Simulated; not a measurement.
The cost of calculations on CH7NO2Si

CH7NO2Si (SMILES OCN[SiH2]O) has 12 atoms, and is taken here as neutral and with spin multiplicity 1. A run at the CCSD(T)/def2-TZVPP level (264 basis functions) finished in 2.5 min, on 4 threads of an Arm Neoverse V2. Every run below took under five minutes.

Neighbour distances include: Si–O 1.64 Å, Si–N 1.73 Å, C–O 1.43 Å, C–N 1.42 Å. Single points, computed with an electronic-structure code. Each run used 4 threads of an Arm Neoverse V2.

Method     Basis                       Energy (hartree)  Correlation energy (hartree)  HOMO–LUMO gap (eV)  Dipole (D)  Wall time  Notes
PBE-D4     def2-TZVPP (264 functions)  −536.76853        –                             6.14                3.02        2.0 s      also forces
r²SCAN-D4  def2-TZVPP (264 functions)  −537.04261        –                             7.12                3.07        3.9 s      also forces
PBE0-D4    def2-TZVPP (264 functions)  −536.80694        –                             8.43                –           2.4 s
ωB97M-V    def2-TZVPP (264 functions)  −537.08645        –                             12.23               3.15        9.0 s      also forces
ωB97X-V    def2-TZVPP (264 functions)  −537.07195        –                             12.78               –           6.5 s
B2PLYP     def2-TZVPP (264 functions)  −536.89998        –                             –                   –           4.4 s      9 frozen orbitals
MP2        def2-QZVPP (508 functions)  −536.33119        −1.06667                      –                   –           19 s       9 frozen orbitals
CCSD(T)    def2-TZVPP (264 functions)  −536.30570        −1.06259                      –                   –           2.5 min    9 frozen orbitals

With matching settings and hardware, r²SCAN-D4/def2-TZVPP took about 2.0 times as long as PBE-D4/def2-TZVPP, and ωB97M-V/def2-TZVPP about 4.5 times. No ratio to PBE-D4/def2-TZVPP is drawn for the other higher levels, since the runs differ in settings.

The CCSD(T)/def2-TZVPP run was launched with:
    dft run in.yaml --threads 4 --pin off --events-out ev --progress --plain --max-ram 10444MiB

Times are wall-clock times, each measured once on a shared host, where other jobs can slow it. The program was a development build of December 2026, and later builds may differ in speed. Unless noted, its times include a search for a lower state from other starts. Results belong to these settings; their convergence is not shown here.
